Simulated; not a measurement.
# The cost of calculations on TaHCl

TaHCl has 3 atoms, and is taken here with a charge of +1 and with spin multiplicity 5, which need not be its ground state. A run at the CCSD(T)/def2-QZVPP level (181 basis functions) needed 99 s, on one NVIDIA H100 GPU and 2 threads of an AMD EPYC 7R13 (Zen 3). Every run below took under five minutes.

Neighbour distances: Ta–Cl 2.31 Å, Ta–H 1.86 Å. Single points, run with an electronic-structure code. Settings: unrestricted; core potential.

| Method | Basis | Energy (hartree) | Correlation energy (hartree) | Wall time | Hardware | Notes |
| --- | --- | --- | --- | --- | --- | --- |
| BLYP | def2-QZVPP (181 functions) | −517.38712 | – | 28 s | 1 × NVIDIA H100 + 2 threads, AMD EPYC 7R13 (Zen 3) |  |
| PBE | def2-QZVPP (181 functions) | −517.24177 | – | 29 s | 1 × NVIDIA H100 + 2 threads, AMD EPYC 7R13 (Zen 3) |  |
| B97M-V | def2-QZVPP (181 functions) | −517.28140 | – | 30 s | 1 × NVIDIA H100 + 2 threads, AMD EPYC 7R13 (Zen 3) |  |
| r²SCAN | def2-QZVPP (181 functions) | −517.40849 | – | 33 s | 1 × NVIDIA H100 + 2 threads, AMD EPYC 7R13 (Zen 3) |  |
| HF | def2-QZVPP (181 functions) | −516.15719 | – | 58 s | 1 thread, AMD EPYC 7R13 (Zen 3) |  |
| B3LYP | def2-QZVPP (181 functions) | −517.43504 | – | 14 s | 1 × NVIDIA H100 + 2 threads, AMD EPYC 7R13 (Zen 3) |  |
| PBE0 | def2-QZVPP (181 functions) | −517.23707 | – | 7.5 s | 1 × NVIDIA H100 + 2 threads, AMD EPYC 7R13 (Zen 3) |  |
| ωB97M-V | def2-QZVPP (181 functions) | −517.27372 | – | 18 s | 1 × NVIDIA H100 + 2 threads, AMD EPYC 7R13 (Zen 3) |  |
| B2PLYP | def2-QZVPP (181 functions) | −517.08941 | – | 10 s | 1 × NVIDIA H100 + 2 threads, AMD EPYC 7R13 (Zen 3) | 9 frozen orbitals |
| MP2 | def2-SVP (55 functions) | −516.14919 | −0.18102 | 6.0 s | 1 thread, Intel Xeon 6975P-C (Granite Rapids) | 9 frozen orbitals; also forces |
| RPA@PBE | def2-SVP (55 functions) | −516.29753 | −0.37474 | 13 s | 1 thread, Intel Xeon 6975P-C (Granite Rapids) | 9 frozen orbitals |
| CCSD(T) | def2-QZVPP (181 functions) | −516.46644 | −0.30924 | 99 s | 1 × NVIDIA H100 + 2 threads, AMD EPYC 7R13 (Zen 3) | 9 frozen orbitals |
| CCSDT(Q) | def2-SVP (55 functions) | −516.17909 | −0.21091 | 87 s | 1 thread, Intel Xeon 6975P-C (Granite Rapids) | 9 frozen orbitals |

No ratio to PBE/def2-QZVPP is drawn for the higher levels, because of different hardware or settings or searches for a lower state. The T1 diagnostic reaches 0.054, so coupled cluster is less dependable here than usual.

The CCSD(T)/def2-QZVPP run was launched with `dft run in.yaml --threads 2 --pin off --events-out ev --progress --plain --max-ram 24576MiB --backend cuda --devices 0, --max-vram 18GiB`.

Each time is the wall time of a single run on a shared host, where other jobs can slow it. Other jobs may have used the GPU too. The program was a development build of December 2026, and later builds may differ in speed. Unless noted, its times include a search for a lower state from other starts. Results belong to these settings; their convergence is not shown here.
